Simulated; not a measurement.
What r²SCAN and CCSD(T) cost for C4H3Cl2FO2

C4H3Cl2FO2 (SMILES C=C(C(=O)O)C(F)(Cl)Cl) has 12 atoms, and is taken here as neutral and with spin multiplicity 1. A run at the CCSD(T)/def2-SVP level (149 basis functions) finished in 43 s, on 4 threads of an Arm Neoverse V1. Every run below took under a minute.

Neighbour distances include: C–Cl 1.79 Å, C–F 1.35 Å, C–O 1.21 to 1.35 Å, C–C 1.34 to 1.51 Å. Single points, run with an electronic-structure code. Each run used 4 threads of an Arm Neoverse V1.

Method   Basis                       Energy (hartree)  Correlation energy (hartree)  Wall time  Notes
MP2      def2-TZVPP (343 functions)  −1323.27318       −1.72294                      12 s       17 frozen orbitals
CCSD(T)  def2-SVP (149 functions)    −1322.18466       −1.43205                      43 s       17 frozen orbitals

No cost ratio is given, since the runs differ in settings.

Another geometry was used too. Neighbour distances include: C–Cl 1.78 Å, C–F 1.35 Å, C–O 1.20 to 1.34 Å, C–C 1.33 to 1.50 Å. Single point, run with an electronic-structure code. Settings: def2-SVP (149 functions); no search from other starts. r²SCAN-D4 took 2.0 s on 4 threads of an Arm Neoverse V1. Result: energy −1324.05906 hartree.

The CCSD(T)/def2-SVP run was launched with:
    dft run input.yaml --threads 4 --pin off --max-ram 7830MiB --events-out events.jsonl --progress --plain --runs-dir runs

Times are wall-clock times, each measured once on a shared host, where other jobs can slow it. The times of the program are those of a development build of December 2026. Unless noted, its times include a search for a lower state from other starts. The results hold for the settings shown, and need not be converged.
